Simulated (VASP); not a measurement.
# Rb4I3Cl at 2 levels of theory: results, times and hardware

The system is a crystal of composition Rb4I3Cl. A run at the r²SCAN level (8 atoms, 4×4×4 k mesh) finished in 8.2 min in VASP, with 1 MPI rank on an AMD EPYC (Zen 5). Every run below took under ten minutes.

Cell: 8 atoms, space group Pm-3m, edges of 7.323 Å, angles of 90°, 49.08 Å³ per atom. Single point, computed with VASP 6.6.1. Settings: plane waves to 550 eV with PAW (Cl, I, Rb_sv); a 4×4×4 k mesh; no spin polarisation. r²SCAN took 8.2 min with 1 MPI rank on an AMD EPYC (Zen 5). Result: gap 4.53 eV, pressure −0.3 GPa.

The time of r²SCAN includes a first step with PBE, which took 2.0 min.

Another cell: 8 atoms, space group Pm-3m, edges of 7.177 Å, angles of 90°, 46.21 Å³ per atom. Single point with fields on a grid, run with VASP 6.6.1. Settings: plane waves to 520 eV with PAW (Cl, I, Rb_sv); a 4×4×4 k mesh; no spin polarisation. PBE took 7.7 min with 1 MPI rank on an AMD EPYC 7R43 (Zen 3). Result: gap 4.06 eV, pressure 0.8 GPa.

A busy host probably lengthened the run of PBE.

Each step of the r²SCAN run was launched with `mpirun -np 1 vasp_std > vasp.out`.

Each time is the wall time of a single run on a shared host, where other jobs can slow it. Gaps are read on the k mesh, which can miss the band edges. Results belong to these settings; their convergence is not shown here.
